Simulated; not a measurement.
# C3H9FSn at 2 levels of theory: results, times and hardware

C3H9FSn has 14 atoms, and is taken here with a charge of −1 and with spin multiplicity 2. A run at the CCSD(T)/def2-SVP level (127 basis functions) finished in 2.0 min, on 4 threads of an Arm Neoverse V2. Every run below took under five minutes.

Neighbour distances: Sn–F 1.94 Å, Sn–C 2.13 Å, C–H 1.09 Å. Single point, computed with an electronic-structure code. Settings: def2-SVP (127 functions); unrestricted; core potential. CCSD(T) (8 frozen orbitals) took 2.0 min on 4 threads of an Arm Neoverse V2. Result: energy −432.21413 hartree, correlation energy −0.83924 hartree.

Another geometry was used too. Neighbour distances: Sn–F 1.96 Å, Sn–C 2.14 Å, C–H 1.10 Å. Single point, computed with an electronic-structure code. Settings: def2-SVPD (187 functions); unrestricted; no search from other starts; core potential. PBE0 took 14 s on 2 threads of an Intel Xeon at 2.5 GHz (Skylake/Cascade Lake). Result: energy −433.48196 hartree.

The CCSD(T)/def2-SVP run was launched with `dft run in.yaml --threads 4 --pin off --events-out ev --progress --plain --max-ram 11315MiB`.

Times are wall-clock times, each measured once on a host shared with other jobs, which makes it rough. The times of the program are those of a development build of December 2026. Unless noted, its times include a search for a lower state from other starts. Results belong to these settings; their convergence is not shown here.
